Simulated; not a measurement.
# The cost of calculations on C5H2O5PW

C5H2O5PW has 14 atoms, and is taken here with a charge of −1 and with spin multiplicity 1. A run at the MP2/def2-mTZVP level (279 basis functions) finished in 13 s, on 4 threads of an Arm Neoverse V1.

Neighbour distances: W–P 2.70 Å, W–C 2.00 to 2.06 Å, C–O 1.17 to 1.18 Å, P–H 1.45 Å. Single points, run with an electronic-structure code. Settings: no search from other starts; core potential. Each one ran with 4 threads of an Arm Neoverse V1.
- PBE-D4 (def2-TZVPD, 489 functions; started from an earlier run): 17 s; energy −976.10535 hartree, HOMO–LUMO gap 2.64 eV
- r²SCAN-D4 (def2-TZVPD, 489 functions; started from an earlier run): 29 s; energy −976.52844 hartree, HOMO–LUMO gap 2.89 eV
- HF (def2-TZVPD, 489 functions; started from an earlier run): 29 s; energy −972.33419 hartree, HOMO–LUMO gap 8.00 eV
- B3LYP-D4 (def2-TZVPD, 489 functions; started from an earlier run): 35 s; energy −976.85046 hartree, HOMO–LUMO gap 3.86 eV
- PBE0-D4 (def2-TZVPD, 489 functions; started from an earlier run; also forces): 49 s; energy −976.02639 hartree, HOMO–LUMO gap 4.24 eV
- MP2 (def2-mTZVP, 279 functions; 19 frozen orbitals): 13 s; energy −974.22947 hartree, correlation energy −1.96691 hartree

No ratio to PBE-D4/def2-TZVPD is drawn for the higher levels, because of different settings or a start from an earlier run.

The MP2/def2-mTZVP run was launched with `dft run in.yaml --threads 4 --pin off --events-out ev --progress --plain --max-ram 6963MiB`.

Times are wall-clock times, each measured once on a host shared with other jobs, which makes it rough. The program was a development build of December 2026, and later builds may differ in speed. The results hold for the settings shown, and need not be converged.
